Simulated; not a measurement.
Timings for Ni2Cu: PBE, B2PLYP and more

Ni2Cu has 3 atoms, and is taken here with a charge of +1 and with spin multiplicity 1. A run at the B2PLYP/def2-TZVP level (135 basis functions) finished in 6.5 s, on 4 threads of an Arm Neoverse V1, building on an earlier run. Every run below took under a minute.

Neighbour distances: Ni–Cu 2.37 Å, Ni–Ni 2.13 Å. Single points, run with an electronic-structure code. Settings: def2-TZVP (135 functions); no search from other starts; started from an earlier run. Each one ran with 4 threads of an Arm Neoverse V1.

Method        Energy (hartree)  HOMO–LUMO gap (eV)  Wall time  Notes
PBE-D4        −4656.21976       –                   2.0 s
r²SCAN-D4     −4656.85480       –                   6.0 s      also forces
HF            −4652.14328       7.85                2.7 s
CAM-B3LYP-D4  −4657.15017       5.25                5.5 s
PBE0-D4       −4656.14561       2.87                3.9 s
ωB97X-V       −4656.37678       7.25                12 s
B2PLYP        −4656.19831       –                   6.5 s      19 frozen orbitals

No ratio to PBE-D4 is drawn for the higher levels, because of different settings or a start from an earlier run.

The B2PLYP run was launched with:
    dft run in.yaml --threads 4 --pin off --events-out ev --progress --plain --max-ram 3916MiB

Times are wall-clock times, each measured once on a shared host, where other jobs can slow it. The program was a development build of December 2026, and later builds may differ in speed. Results belong to these settings; their convergence is not shown here.
